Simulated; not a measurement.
# GaGeH2SF: results and run times by method

GaGeH2SF (SMILES [F][Ge]#[S][GaH2]) has 6 atoms, and is taken here as neutral and with spin multiplicity 1. A run at the r²SCAN-D4/def2-SVP level (106 basis functions) needed 2.8 s, on 2 threads of an AMD EPYC 7R43 (Zen 3). Every run below took under ten seconds.

Neighbour distances: Ge–S 2.26 Å, Ga–S 2.22 Å, Ge–F 1.81 Å, Ga–H 1.56 to 1.59 Å. Single points, computed with an electronic-structure code. Each run used 2 threads of an AMD EPYC 7R43 (Zen 3).

| Method | Basis | Energy (hartree) | HOMO–LUMO gap (eV) | Wall time | Notes |
| --- | --- | --- | --- | --- | --- |
| r²SCAN-D4 | def2-SVP (106 functions) | −4500.38518 | 3.48 | 2.8 s | no search from other starts |
| HF | STO-3G (52 functions) | −4445.02706 | – | 1.7 s |  |

No cost ratio is given, since the runs differ in settings.

The r²SCAN-D4/def2-SVP run was launched with `dft run input.yaml --threads 2 --pin off --max-ram 4350MiB --events-out events.jsonl --progress --plain --runs-dir runs`.

Times are wall-clock times, each measured once on a shared host, where other jobs can slow it. The times of the program are those of a development build of December 2026. Unless noted, its times include a search for a lower state from other starts. The results hold for the settings shown, and need not be converged.
